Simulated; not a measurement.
# Timings for C2H4ClSi: PBE, CCSD(T) and more

C2H4ClSi has 8 atoms, and is taken here with a charge of +1 and with spin multiplicity 1. A run at the CCSD(T)/def2-TZVPP level (202 basis functions) needed 69 s, on 2 threads of an Intel Xeon Platinum 8259CL (Cascade Lake). Every run below took under five minutes.

Neighbour distances include: C–Cl 1.66 Å, Si–C 1.77 Å, C–C 1.36 Å, Si–H 1.47 Å. Single points, run with an electronic-structure code. Settings: def2-TZVPP (202 functions). Each run used 2 threads of an Intel Xeon Platinum 8259CL (Cascade Lake).

| Method | Energy (hartree) | Correlation energy (hartree) | HOMO–LUMO gap (eV) | Wall time | Notes |
| --- | --- | --- | --- | --- | --- |
| PBE-D4 | −827.59268 | – | – | 4.0 s |  |
| r²SCAN-D4 | −827.92279 | – | – | 6.0 s |  |
| B3LYP-D4 | −828.07759 | – | – | 4.9 s |  |
| PBE0-D4 | −827.66095 | – | 4.75 | 5.5 s |  |
| ωB97M-V | −827.94377 | – | – | 12 s |  |
| CCSD(T) | −826.91461 | −0.67501 | – | 69 s | 12 frozen orbitals |

With matching settings and hardware, r²SCAN-D4 took about 1.5 times as long as PBE-D4, ωB97M-V about 3.0 times and CCSD(T) about 17 times.

The CCSD(T) run was launched with `dft run in.yaml --threads 2 --pin off --events-out ev --progress --plain --max-ram 4352MiB`.

Times are wall-clock times, each measured once on a host shared with other jobs, which makes it rough. The times of the program are those of a development build of December 2026. Unless noted, its times include a search for a lower state from other starts. The results hold for the settings shown, and need not be converged.
